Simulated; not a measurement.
# TaAg2O3: results and run times by method

The system is a crystal of composition TaAg2O3. A run at the r²SCAN level (12 atoms, 8×8×6 k mesh) needed 2.9 min, on 1 thread of an AMD EPYC 9R45 (Zen 5). Every run below took under five minutes.

Cell: 12 atoms, space group C2/m, edges of 7.913, 7.913 and 6.231 Å, angles of 101.4°, 101.4° and 27.5°, 14.70 Å³ per atom. Single points with forces, stress, bands on a path, DOS, populations and fields on a grid, run with an electronic-structure code. Settings: an 8×8×6 k mesh; no spin polarisation. Each one ran with 1 thread of an AMD EPYC 9R45 (Zen 5).

| Method | Basis | Gap (eV) | Pressure (GPa) | Largest force (eV/Å) | Wall time |
| --- | --- | --- | --- | --- | --- |
| PBE | PAW, 420 eV | none | 0.0 | 0.007 | 1.8 min |
| r²SCAN | PAW, 500 eV | none | −4.4 | 0.326 | 2.9 min |

No ratio is drawn from the two times, since the runs differ in settings.

The r²SCAN run was launched with `dft run input.yaml --threads 1 --pin off --max-ram 2560MiB --backend cpu --events-out ev --progress --plain --runs-dir out`.

Each time is the wall time of a single run on a host shared with other jobs, which makes it rough. The times of the program are those of a development build of December 2026. The results hold for the settings shown, and need not be converged.
